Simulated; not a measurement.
# What PBE and r²SCAN cost for LaNi2Ga3

The system is a crystal of composition LaNi2Ga3. A run at the r²SCAN level (6 atoms, 4×4×4 k mesh) finished in 8.4 s, on 1 thread of an Intel Xeon Platinum 8375C (Ice Lake). Every run below took under a minute.

Starting cell: 6 atoms, space group P6/mmm, edges of 5.325, 5.325 and 4.182 Å, angles of 90°, 90° and 120°, 17.12 Å³ per atom. Relaxation of cell and atoms, run with an electronic-structure code. Further output: fields on a grid. Settings: plane waves to 420 eV with PAW; a 4×4×4 k mesh; no spin polarisation. PBE took 29 s on 1 thread of an Arm Neoverse V2. Result: relaxed volume 16.96 Å³/atom, no gap.

Another cell: 6 atoms, space group P6/mmm, edges of 5.339, 5.339 and 4.193 Å, angles of 90°, 90° and 120°, 17.25 Å³ per atom. Single point with forces and stress, computed with an electronic-structure code. Settings: plane waves to 500 eV with PAW; a 4×4×4 k mesh; no spin polarisation. r²SCAN took 8.4 s on 1 thread of an Intel Xeon Platinum 8375C (Ice Lake). Result: no gap, pressure −4.9 GPa.

The r²SCAN run was launched with `dft run input.yaml --threads 1 --pin off --max-ram 2560MiB --backend cpu --events-out ev --progress --plain --runs-dir out`.

Each time is the wall time of a single run on a host shared with other jobs, which makes it rough. The program was a development build of December 2026, and later builds may differ in speed. The results hold for the settings shown, and need not be converged.
